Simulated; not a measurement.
# Cu2Zn: results and run times by method

Cu2Zn has 3 atoms, and is taken here with a charge of −1 and with spin multiplicity 4, which need not be its ground state. A run at the CCSD(T)/def2-TZVPD level (147 basis functions) needed 28 s, on 4 threads of an Arm Neoverse V2, building on an earlier run. Every run below took under a minute.

Neighbour distances: Cu–Zn 2.35 Å, Cu–Cu 2.36 Å. Single points, computed with an electronic-structure code. Settings: unrestricted; no search from other starts. Each one ran with 4 threads of an Arm Neoverse V2.

| Method | Basis | Energy (hartree) | Correlation energy (hartree) | Wall time | Notes |
| --- | --- | --- | --- | --- | --- |
| PBE-D4 | def2-TZVPD (147 functions) | −5059.71257 | – | 3.7 s | started from an earlier run |
| r²SCAN-D4 | def2-TZVPD (147 functions) | −5060.41461 | – | 6.5 s | started from an earlier run |
| HF | STO-3G (54 functions) | −4998.53426 | – | 4.3 s |  |
| B3LYP-D4 | def2-TZVPD (147 functions) | −5060.60062 | – | 5.0 s | started from an earlier run |
| PBE0-D4 | def2-TZVPD (147 functions) | −5059.70755 | – | 8.5 s | started from an earlier run |
| ωB97M-V | def2-TZVPD (147 functions) | −5060.14678 | – | 22 s | started from an earlier run |
| RPA@PBE | def2-TZVPD (147 functions) | −5057.11164 | −1.61310 | 6.5 s | 27 frozen orbitals; started from an earlier run |
| CCSD(T) | def2-TZVPD (147 functions) | −5056.82429 | −1.18242 | 28 s | 27 frozen orbitals; started from an earlier run |

No ratio to PBE-D4/def2-TZVPD is drawn for the higher levels, because of different settings or a start from an earlier run. The highest filled level lies above zero in at least one run, where the extra charge is then held only by the finite basis. ⟨S²⟩ of the unrestricted determinant reaches 6.91, against 3.75 for a pure spin state.

The CCSD(T)/def2-TZVPD run was launched with `dft run in.yaml --threads 4 --pin off --events-out ev --progress --plain --max-ram 3916MiB`.

Each time is the wall time of a single run on a host shared with other jobs, which makes it rough. The program was a development build of December 2026, and later builds may differ in speed. The results hold for the settings shown, and need not be converged.
